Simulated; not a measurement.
C3H5AlS: results and run times by method

C3H5AlS (SMILES S[CH]1C=[CH][AlH]1) has 10 atoms, and is taken here as neutral and with spin multiplicity 1. A geometry optimisation at the B3LYP/def2-SVP level (103 basis functions) took 56 s, on 2 threads of an Arm Neoverse V1. Every run below took under a minute.

Neighbour distances at the start include: C–S 1.76 Å, Al–C 1.85 to 2.00 Å, C–C 1.41 to 1.48 Å, S–H 1.44 Å. Geometry optimisations, computed with an electronic-structure code. Settings: def2-SVP (103 functions).

Method  Energy (hartree)  Dipole (D)  Wall time  Hardware                                        Notes
PBE-D4  −757.14446        1.47        6.0 s      4 threads, Intel Xeon 6975P-C (Granite Rapids)
B3LYP   −757.64107        1.48        56 s       2 threads, Arm Neoverse V1                      unrestricted

No cost ratio is given, since the runs differ in hardware and settings.

The B3LYP run was launched with:
    dft run input.yaml --threads 2 --pin off --max-ram 3072MiB --backend cpu --events-out ev --progress --plain --runs-dir out

Each time is the wall time of a single run on a host shared with other jobs, which makes it rough. The times of the program are those of a development build of December 2026. Unless noted, its times include a search for a lower state from other starts. Results belong to these settings; their convergence is not shown here.
